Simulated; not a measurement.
Rb3 at 11 levels of theory: results, times and hardware

Rb3 has 3 atoms, and is taken here with a charge of −1 and with spin multiplicity 3, which need not be its ground state. A run at the CCSD(T)/def2-TZVPPD level (120 basis functions) finished in 9.5 s, on 4 threads of an Intel Xeon 6975P-C (Granite Rapids), building on an earlier run. Every run below took under a minute.

Neighbour distances: Rb–Rb 4.80 to 5.21 Å. Single points, run with an electronic-structure code. Settings: unrestricted; core potential; started from an earlier run. Each run used 4 threads of an Intel Xeon 6975P-C (Granite Rapids).

Method   Basis                        Energy (hartree)  Correlation energy (hartree)  Wall time  Notes
PBE      def2-TZVPD (99 functions)    −72.29619         –                             1.3 s      no search from other starts
revPBE   def2-TZVPD (99 functions)    −72.37592         –                             1.6 s      no search from other starts
r²SCAN   def2-TZVPD (99 functions)    −72.32994         –                             5.5 s      no search from other starts
HF       def2-TZVPD (99 functions)    −71.42599         –                             0.55 s     no search from other starts
B3LYP    def2-TZVPD (99 functions)    −72.33778         –                             2.5 s      no search from other starts
PBE0     def2-TZVPD (99 functions)    −72.29043         –                             13 s
r²SCAN0  def2-TZVPD (99 functions)    −72.28917         –                             5.0 s      no search from other starts
B2PLYP   def2-TZVPD (99 functions)    −72.03740         –                             1.8 s      no frozen orbitals; no search from other starts
MP2      def2-TZVPD (99 functions)    −71.64138         −0.21538                      0.40 s     no frozen orbitals; no search from other starts
RPA@PBE  def2-TZVPD (99 functions)    −71.81553         −0.41553                      1.8 s      no frozen orbitals; no search from other starts
CCSD(T)  def2-TZVPPD (120 functions)  −71.77228         −0.34626                      9.5 s      no frozen orbitals; no search from other starts

No ratio to PBE/def2-TZVPD is drawn for the higher levels, because of different settings or a start from an earlier run. The highest filled level lies above zero in at least one run, where the extra charge is then held only by the finite basis. ⟨S²⟩ of the unrestricted determinant reaches 2.56, against 2.00 for a pure spin state. The T1 diagnostic reaches 0.061, so coupled cluster is less dependable here than usual.

The CCSD(T)/def2-TZVPPD run was launched with:
    dft run in.yaml --threads 4 --pin off --events-out ev --progress --plain --max-ram 3916MiB

Times are wall-clock times, each measured once on a shared host, where other jobs can slow it. The times of the program are those of a development build of December 2026. Unless noted, its times include a search for a lower state from other starts. The results hold for the settings shown, and need not be converged.
